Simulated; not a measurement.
# C2H8N2OSi at 2 levels of theory: results, times and hardware

C2H8N2OSi (SMILES N=C(CO)N[SiH3]) has 14 atoms, and is taken here as neutral and with spin multiplicity 1. A geometry optimisation at the B3LYP-D4/STO-3G level (42 basis functions) finished in 44 s, on 1 thread of an Arm Neoverse V1.

Neighbour distances at the start include: Si–N 1.66 Å, C–O 1.47 Å, C–N 1.27 to 1.36 Å, C–C 1.51 Å. Geometry optimisations, computed with an electronic-structure code.
- PBE (def2-SVP, 128 functions): 37 s on 2 threads of an Intel Xeon Platinum 8259CL (Cascade Lake); energy −554.49495 hartree, dipole 2.76 D
- B3LYP-D4 (STO-3G, 42 functions): 44 s on 1 thread of an Arm Neoverse V1; energy −548.43496 hartree, dipole 3.02 D

No cost ratio is given, since the runs differ in hardware and settings.

The B3LYP-D4/STO-3G run was launched with `dft run input.yaml --threads 1 --pin off --max-ram 2048MiB --backend cpu --events-out ev --progress --plain --runs-dir out`.

Times are wall-clock times, each measured once on a host shared with other jobs, which makes it rough. The times of the program are those of a development build of December 2026. Unless noted, its times include a search for a lower state from other starts. The results hold for the settings shown, and need not be converged.
